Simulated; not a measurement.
How long does HSE06 take for LiBH4?

The system is a crystal of composition LiBH4. A run at the HSE06 level (6 atoms, 4×4×4 k mesh) needed 6.3 s, on 4 threads of an Arm Neoverse V2.

Cell: 6 atoms, space group F-43m, edges of 4.021 Å, angles of 60°, 7.66 Å³ per atom. Single points with forces, stress and bands on a path, run with an electronic-structure code. Settings: no spin polarisation. Each run used 4 threads of an Arm Neoverse V2.

Method  Basis        k mesh  Gap (eV)  Pressure (GPa)  Largest force (eV/Å)  Wall time  Notes
PBE     PAW, 420 eV  8×8×8   6.27      1.3             0.131                 0.87 s     also fields on a grid
r²SCAN  PAW, 500 eV  8×8×8   6.76      0.3             0.035                 1.2 s
HSE06   PAW, 420 eV  4×4×4   7.53      0.6             0.013                 6.3 s      also fields on a grid
PBE0    PAW, 420 eV  4×4×4   8.27      0.5             0.017                 6.1 s

No ratio to PBE is drawn for r²SCAN, HSE06 or PBE0, since the runs differ in settings.

Starting cell: 6 atoms, space group F-43m, edges of 3.962 Å, angles of 60°, 7.33 Å³ per atom. Relaxations of cell and atoms, run with an electronic-structure code. Settings: an 8×8×8 k mesh; no spin polarisation. Each one ran with 4 threads of an Arm Neoverse V2.

Method        Basis        Relaxed volume (Å³/atom)  Gap (eV)  Wall time
PBE-D4        PAW, 420 eV  7.54                      6.23      4.8 s
r²SCAN+rVV10  PAW, 500 eV  7.66                      6.67      7.3 s

No ratio is drawn from the two times, since the runs differ in settings.

The HSE06 run was launched with:
    dft run input.yaml --threads 4 --pin off --max-ram 5529MiB --backend cpu --events-out ev --progress --plain --runs-dir out

Each time is the wall time of a single run on a host shared with other jobs, which makes it rough. The program was a development build of December 2026, and later builds may differ in speed. Gaps are read on the k mesh, which can miss the band edges. Results belong to these settings; their convergence is not shown here.
